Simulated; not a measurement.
C3H6BClO: results and run times by method

C3H6BClO has 12 atoms, and is taken here with a charge of −1 and with spin multiplicity 2. A run at the B2GP-PLYP/cc-pVTZ-DK level (268 basis functions) finished in 30 s, on 4 threads of an Arm Neoverse V1. Every run below took under a minute.

Neighbour distances include: B–Cl 1.74 Å, C–O 1.37 Å, C–C 1.35 to 1.49 Å, B–C 1.54 Å. Single points with forces, run with an electronic-structure code. Settings: unrestricted. Each one ran with 4 threads of an Arm Neoverse V1.

Method     Basis                         Energy (hartree)  Wall time  Notes
B3LYP5     x2c-TZVPPall (281 functions)  −679.66894        12 s
B2GP-PLYP  cc-pVTZ-DK (268 functions)    −679.42990        30 s       10 frozen orbitals; density fitting

No ratio is drawn from the two times, since the runs differ in settings.

The B2GP-PLYP/cc-pVTZ-DK run was launched with:
    dft run in.yaml --threads 4 --pin off --events-out ev --progress --plain --max-ram 10444MiB

Each time is the wall time of a single run on a host shared with other jobs, which makes it rough. The program was a development build of December 2026, and later builds may differ in speed. Unless noted, its times include a search for a lower state from other starts. The results hold for the settings shown, and need not be converged.
